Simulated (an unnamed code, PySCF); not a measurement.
# CH4ClFSi at 7 levels of theory: results, times and hardware

CH4ClFSi (SMILES C[SiH](F)Cl) has 8 atoms, and is taken here as neutral and with spin multiplicity 1. A run at the CCSD(T)/def2-SVP level (84 basis functions) took 32 s in PySCF, on 1 thread of an Intel Xeon at 2.5 GHz (Skylake/Cascade Lake).

Neighbour distances include: Si–Cl 2.05 Å, Si–F 1.59 Å, Si–C 1.84 Å, Si–H 1.48 Å. The geometry need not be a minimum. Single points, run with PySCF 2.14.0. Hardware for each run: 1 thread of an Intel Xeon at 2.5 GHz (Skylake/Cascade Lake).

| Method | Basis | Energy (hartree) | Correlation energy (hartree) | HOMO–LUMO gap (eV) | Dipole (D) | Wall time | Notes |
| --- | --- | --- | --- | --- | --- | --- | --- |
| PBE | 6-31G** (84 functions) | −889.63327 | – | 7.63 | 2.27 | 62 s | also forces |
| HF | def2-SVP (84 functions) | −887.85066 | – | 16.79 | 2.31 | 11 s | also forces |
| B3LYP | def2-SVP (84 functions) | −889.85854 | – | 9.64 | 2.04 | 46 s | also forces |
| PBE0 | def2-SVP (84 functions) | −889.40778 | – | 10.10 | 2.13 | 52 s | also forces |
| MP2 | cc-pVTZ (184 functions) | −890.91164 | −0.73774 | – | – | 9.2 s | 12 frozen orbitals; sfX2C; density fitting with cc-pvqz-jkfit |
| CCSD(T) | def2-SVP (84 functions) | −888.46063 | −0.60997 | – | – | 32 s | 12 frozen orbitals |

On like hardware and at like settings, PBE0/def2-SVP took about 4.6 times as long as HF/def2-SVP. No ratio to HF/def2-SVP is drawn for MP2/cc-pVTZ or CCSD(T)/def2-SVP, since the runs differ in settings.

Neighbour distances at the start include: Si–Cl 2.13 Å, Si–F 1.59 Å, Si–C 1.87 Å, Si–H 1.46 Å. Geometry optimisation, computed with the unnamed code. Settings: STO-3G (32 functions), r²SCAN-D4. Result: energy −879.77444 hartree, dipole 3.02 D.

The CCSD(T)/def2-SVP run was launched with `OMP_NUM_THREADS=1 python run.py`.

Each time is the wall time of a single run on a shared host, where other jobs can slow it. The unnamed code was a development build of December 2026. The results hold for the settings shown, and need not be converged.
